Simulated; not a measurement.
# BNHOF at 2 levels of theory: results, times and hardware

BNHOF has 5 atoms, and is taken here as neutral and with spin multiplicity 1. A run at the r²SCAN-D4/def2-SVP level (61 basis functions) took 3.3 s, on 2 threads of an Arm Neoverse V1. Every run below took under ten seconds.

Neighbour distances: B–O 1.21 Å, B–N 1.35 Å, F–H 0.97 Å. No bond of normal length joins BNO and HF, which come within 1.52 Å. Single points, computed with an electronic-structure code. Each one ran with 2 threads of an Arm Neoverse V1.

| Method | Basis | Energy (hartree) | Wall time | Notes |
| --- | --- | --- | --- | --- |
| r²SCAN-D4 | def2-SVP (61 functions) | −254.80435 | 3.3 s | no search from other starts |
| HF | STO-3G (21 functions) | −250.42451 | 0.32 s |  |

No cost ratio is given, since the runs differ in settings.

The r²SCAN-D4/def2-SVP run was launched with `dft run input.yaml --threads 2 --pin off --max-ram 4350MiB --events-out events.jsonl --progress --plain --runs-dir runs`.

Each time is the wall time of a single run on a shared host, where other jobs can slow it. The times of the program are those of a development build of December 2026. Unless noted, its times include a search for a lower state from other starts. The results hold for the settings shown, and need not be converged.
